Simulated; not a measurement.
# C4H5 at 3 levels of theory: results, times and hardware

C4H5 (SMILES C#CC[CH2+]) has 9 atoms, and is taken here with a charge of +1 and with spin multiplicity 1. A geometry optimisation at the PBE0-D4/def2-SVP level (81 basis functions) finished in 2.0 min, on 1 thread of an Intel Xeon at 2.5 GHz (Skylake/Cascade Lake). Every run below took under five minutes.

Neighbour distances: C–C 1.20 to 1.43 Å, C–H 1.05 to 1.13 Å. Single points, computed with an electronic-structure code. Hardware for each run: 2 threads of an Intel Xeon at 2.7 GHz.
- r²SCAN-D4 (def2-SVP, 81 functions; no search from other starts): 1.3 s; energy −154.77010 hartree
- HF (STO-3G, 25 functions): 0.14 s; energy −152.11200 hartree

No ratio is drawn from the two times, since the runs differ in settings.

Neighbour distances at the start: C–C 1.20 to 1.43 Å, C–H 1.05 to 1.12 Å. Geometry optimisation, computed with an electronic-structure code. Settings: def2-SVP (81 functions). PBE0-D4 took 2.0 min on 1 thread of an Intel Xeon at 2.5 GHz (Skylake/Cascade Lake). Result: energy −154.72471 hartree.

The PBE0-D4/def2-SVP run was launched with `dft run input.yaml --threads 1 --pin off --max-ram 2048MiB --backend cpu --events-out ev --progress --plain --runs-dir out`.

Times are wall-clock times, each measured once on a shared host, where other jobs can slow it. The program was a development build of December 2026, and later builds may differ in speed. Unless noted, its times include a search for a lower state from other starts. Results belong to these settings; their convergence is not shown here.
